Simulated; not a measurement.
# The cost of calculations on GdLaN2

The system is a crystal of composition GdLaN2. A run at the B3LYP level (4 atoms, 6×6×6 k mesh) finished in 2.2 min, on 4 threads of an Intel Xeon Platinum 8375C (Ice Lake), building on an earlier run. Every run below took under five minutes.

Cell: 4 atoms, space group R-3m, edges of 6.325 Å, angles of 33.4°, 17.09 Å³ per atom. Single points with forces, stress and populations, run with an electronic-structure code. Settings: plane waves to 420 eV with PAW; a 6×6×6 k mesh; spin-polarised. Each one ran with 4 threads of an Intel Xeon Platinum 8375C (Ice Lake).
- PBE (also fields on a grid): 4.8 s; no gap, pressure −0.1 GPa, largest force 0.093 eV/Å, net moment 7.00 μB
- B3LYP (started from an earlier run; also DOS and fields on a grid): 2.2 min; gap 1.14 eV, pressure 2.9 GPa, largest force 0.014 eV/Å, net moment 7.00 μB
- PBE0 (started from an earlier run; also DOS): 2.5 min; gap 1.21 eV, pressure −1.4 GPa, largest force 0.032 eV/Å, net moment 7.00 μB

No ratio to PBE is drawn for B3LYP or PBE0, since the runs differ in settings. B3LYP gives a gap of 1.14 eV where PBE gives none.

The starting cell is the same as above. Relaxation at fixed volume, run with an electronic-structure code. Further output: populations. Settings: plane waves to 500 eV with PAW; an 8×8×8 k mesh; spin-polarised; started from an earlier run. r²SCAN+rVV10+U (U = 4 eV on Gd) took 58 s on 4 threads of an Arm Neoverse V1. Result: gap 0.15 eV, net moment 7.00 μB.

The B3LYP run was launched with `dft run input.yaml --threads 4 --pin off --max-ram 6144MiB --backend cpu --events-out ev --progress --plain --runs-dir out`.

Times are wall-clock times, each measured once on a host shared with other jobs, which makes it rough. The times of the program are those of a development build of December 2026. With spin, its times can include a search for a lower state. Gaps are read on the k mesh, which can miss the band edges. The results hold for the settings shown, and need not be converged.
